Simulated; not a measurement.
# How long does r²SCAN take for HfCl4?

The system is a crystal of composition HfCl4. A run at the r²SCAN level (10 atoms, 4×4×4 k mesh) took 3.3 min, on 2 threads of an Arm Neoverse V2.

Cell: 10 atoms, space group P2/c, edges of 6.344, 7.427 and 6.198 Å, angles of 90°, 108.7° and 90°, 27.67 Å³ per atom. Single points with forces, stress, bands on a path, DOS, Bader charges and populations, computed with an electronic-structure code. Settings: a 4×4×4 k mesh; no spin polarisation. Each one ran with 2 threads of an Arm Neoverse V2.
- PBE-D3(BJ) (plane waves to 420 eV with PAW; also fields on a grid): 2.0 min; gap 3.97 eV, pressure 0.0 GPa, largest force 0.004 eV/Å
- PBEsol (plane waves to 420 eV with PAW): 2.0 min; gap 3.89 eV, pressure −0.9 GPa, largest force 0.276 eV/Å
- r²SCAN (plane waves to 500 eV with PAW; also fields on a grid): 3.3 min; gap 4.38 eV, pressure 0.0 GPa, largest force 0.145 eV/Å

No ratio to PBE-D3(BJ) is drawn for r²SCAN, since the runs differ in settings.

The r²SCAN run was launched with `dft run input.yaml --threads 2 --pin off --max-ram 5120MiB --backend cpu --events-out ev --progress --plain --runs-dir out`.

Times are wall-clock times, each measured once on a host shared with other jobs, which makes it rough. The times of the program are those of a development build of December 2026. Gaps are read on the k mesh, which can miss the band edges. Results belong to these settings; their convergence is not shown here.
